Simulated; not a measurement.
Timings for CH3LiN: r²SCAN, CCSD(T) and more

CH3LiN (SMILES [LiH-][CH]=N) has 6 atoms, and is taken here with a charge of −1 and with spin multiplicity 1. A run at the CCSD(T)/def2-TZVPPD level (147 basis functions) took 32 s, on 1 thread of an Intel Xeon at 2.5 GHz (Skylake/Cascade Lake). Every run below took under a minute.

Neighbour distances include: C–N 1.31 Å, Li–C 2.10 Å, N–H 1.04 Å, C–H 1.14 Å. Single points, run with an electronic-structure code. Hardware for each run: 1 thread of an Intel Xeon at 2.5 GHz (Skylake/Cascade Lake).

Method   Basis                        Energy (hartree)  Correlation energy (hartree)  HOMO–LUMO gap (eV)  Wall time  Notes
PBE0     def2-TZVPD (118 functions)   −102.03864        –                             3.89                7.2 s      also forces
CCSD(T)  def2-TZVPPD (147 functions)  −101.97139        −0.48577                      –                   32 s       2 frozen orbitals

No cost ratio is given, since the runs differ in settings. A busy host probably lengthened the run of PBE0/def2-TZVPD.

Another geometry was used too. Neighbour distances include: C–N 1.31 Å, Li–C 1.98 Å, N–H 1.04 Å, C–H 1.13 Å. Single point, run with an electronic-structure code. Settings: def2-SVPD (76 functions); no search from other starts. r²SCAN-D4 took 3.3 s on 1 thread of an Intel Xeon at 2.5 GHz (Skylake/Cascade Lake). Result: energy −101.99222 hartree.

The CCSD(T)/def2-TZVPPD run was launched with:
    dft run input.yaml --threads 1 --pin off --max-ram 2610MiB --events-out events.jsonl --progress --plain --runs-dir runs

Each time is the wall time of a single run on a shared host, where other jobs can slow it. The times of the program are those of a development build of December 2026. Unless noted, its times include a search for a lower state from other starts. The results hold for the settings shown, and need not be converged.
